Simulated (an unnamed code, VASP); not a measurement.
# Timings for TlSb: PBE, HSE06 and more

The system is a crystal of composition TlSb. A run at the HSE06 level (2 atoms, 6×6×6 k mesh) needed 17 s in the unnamed code, on 4 threads of an Intel Xeon Platinum 8488C (Sapphire Rapids).

Cell: 2 atoms, space group Pm-3m, edges of 3.860 Å, angles of 90°, 28.76 Å³ per atom. Single points with forces and stress, computed with the unnamed code. Settings: a 6×6×6 k mesh; no spin polarisation.

| Method | Basis | Gap (eV) | Pressure (GPa) | Wall time | Hardware | Notes |
| --- | --- | --- | --- | --- | --- | --- |
| BLYP | PAW, 420 eV | none | 5.7 | 0.63 s | 4 threads, Arm Neoverse V1 |  |
| PBE | PAW, 420 eV | none | 1.3 | 0.67 s | 4 threads, Arm Neoverse V1 |  |
| r²SCAN | PAW, 500 eV | none | 0.6 | 1.3 s | 4 threads, Arm Neoverse V1 |  |
| HSE06 | PAW, 420 eV | none | −0.2 | 17 s | 4 threads, Intel Xeon Platinum 8488C (Sapphire Rapids) | also DOS and populations |

No ratio to PBE is drawn for r²SCAN or HSE06, since the runs differ in hardware or settings.

The starting cell is the same as above. Relaxations of cell and atoms, computed with VASP 6.6.1. Settings: a 9×9×9 k mesh; no spin polarisation. Each one ran with 1 MPI rank on an Intel Xeon Platinum 8375C (Ice Lake).

| Method | Basis | Relaxed volume (Å³/atom) | Gap (eV) |
| --- | --- | --- | --- |
| RPBE | PAW (Sb, Tl_d), 500 eV | 30.76 | none |
| r²SCAN | PAW (Sb, Tl_d), 550 eV | 29.01 | none |

The HSE06 run was launched with `dft run input.yaml --threads 4 --pin off --max-ram 6144MiB --backend cpu --events-out ev --progress --plain --runs-dir out`.

Each time is the wall time of a single run on a host shared with other jobs, which makes it rough. The unnamed code was a development build of December 2026, and later builds may differ in speed. Results belong to these settings; their convergence is not shown here.
